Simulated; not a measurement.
# How long does HSE06 take for Si15C15As?

The system is a supercell of composition Si15C15As with a charge of −2 per cell. A run at the HSE06 level (31 atoms, 1×1×1 shifted k mesh) needed 14 s, on 8 threads of an AMD EPYC 9R45 (Zen 5), building on an earlier run. Every run below took under a minute.

Cell: 31 atoms, edges of 6.188, 6.188 and 10.129 Å, angles of 90°, 90° and 120°, 10.83 Å³ per atom. Single points with forces, computed with an electronic-structure code. Settings: a 1×1×1 shifted k mesh; spin-polarised; total moment held. Each one ran with 8 threads of an AMD EPYC 9R45 (Zen 5).

| Method | Basis | Gap (eV) | Largest force (eV/Å) | Net moment (μB) | Wall time | Notes |
| --- | --- | --- | --- | --- | --- | --- |
| PBE | PAW (an earlier set), 550 eV | 0.36 | 0.024 | 1.00 | 1.6 s |  |
| r²SCAN | PAW (an earlier set), 500 eV | 0.57 | 0.407 | 1.00 | 3.3 s |  |
| HSE06 | PAW (an earlier set), 420 eV | – | 0.216 | – | 14 s | started from an earlier run; also populations, field gradients and analysis of states |

No ratio to PBE is drawn for r²SCAN or HSE06, since the runs differ in settings. At one k point in this cell, the results of HSE06 may be off.

The HSE06 run was launched with `dft run input.yaml --threads 8 --pin off --max-ram 18841MiB --backend cpu --events-out ev --progress --plain --runs-dir out`.

Each time is the wall time of a single run on a shared host, where other jobs can slow it. The program was a development build of December 2026, and later builds may differ in speed. With spin, its times can include a search for a lower state. Gaps lie between the cell's highest filled and lowest empty level on the k mesh. The 1×1×1 mesh is coarse, and a denser one would cost more. The results hold for the settings shown, and need not be converged.
